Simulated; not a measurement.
How long does r²SCAN take for CH3GeN?

CH3GeN has 6 atoms, and is taken here with a charge of −1 and with spin multiplicity 2. A run at the r²SCAN-D4/def2-SVPD level (102 basis functions) took 3.3 s, on 2 threads of an Intel Xeon Platinum 8259CL (Cascade Lake). Every run below took under ten seconds.

Neighbour distances: Ge–C 2.01 Å, C–N 1.16 Å, Ge–H 1.59 Å. No bond of normal length joins CH2GeN and H, which come within 1.96 Å. Single points, run with an electronic-structure code. Settings: unrestricted. Each one ran with 2 threads of an Intel Xeon Platinum 8259CL (Cascade Lake).

Method     Basis                      Energy (hartree)  Wall time  Notes
r²SCAN-D4  def2-SVPD (102 functions)  −2171.23331       3.3 s      no search from other starts
HF         STO-3G (31 functions)      −2144.39456       0.38 s

No cost ratio is given, since the runs differ in settings. The highest filled level lies above zero in at least one run, where the extra charge is then held only by the finite basis.

The r²SCAN-D4/def2-SVPD run was launched with:
    dft run input.yaml --threads 2 --pin off --max-ram 4350MiB --events-out events.jsonl --progress --plain --runs-dir runs

Times are wall-clock times, each measured once on a shared host, where other jobs can slow it. The program was a development build of December 2026, and later builds may differ in speed. Unless noted, its times include a search for a lower state from other starts. Results belong to these settings; their convergence is not shown here.
